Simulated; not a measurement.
# What PBE and r²SCAN cost for BaMg4Ge3

The system is a crystal of composition BaMg4Ge3. A relaxation of cell and atoms at the r²SCAN level (8 atoms, 8×8×4 k mesh) needed 70 s, on 1 thread of an AMD EPYC 9R14 (Zen 4). Every run below took under five minutes.

Starting cell: 8 atoms, space group P4/mmm, edges of 4.635, 4.635 and 8.729 Å, angles of 90°, 23.44 Å³ per atom. Relaxations of cell and atoms, run with an electronic-structure code. Settings: an 8×8×4 k mesh; no spin polarisation.

| Method | Basis | Relaxed volume (Å³/atom) | Gap (eV) | Wall time | Hardware |
| --- | --- | --- | --- | --- | --- |
| PBE | PAW, 420 eV | 23.91 | none | 85 s | 1 thread, Intel Xeon Platinum 8488C (Sapphire Rapids) |
| r²SCAN | PAW, 500 eV | 23.40 | none | 70 s | 1 thread, AMD EPYC 9R14 (Zen 4) |

No ratio is drawn from the two times, since the runs differ in hardware and settings.

The r²SCAN run was launched with `dft run input.yaml --threads 1 --pin off --max-ram 2560MiB --backend cpu --events-out ev --progress --plain --runs-dir out`.

Each time is the wall time of a single run on a shared host, where other jobs can slow it. The times of the program are those of a development build of December 2026. Results belong to these settings; their convergence is not shown here.
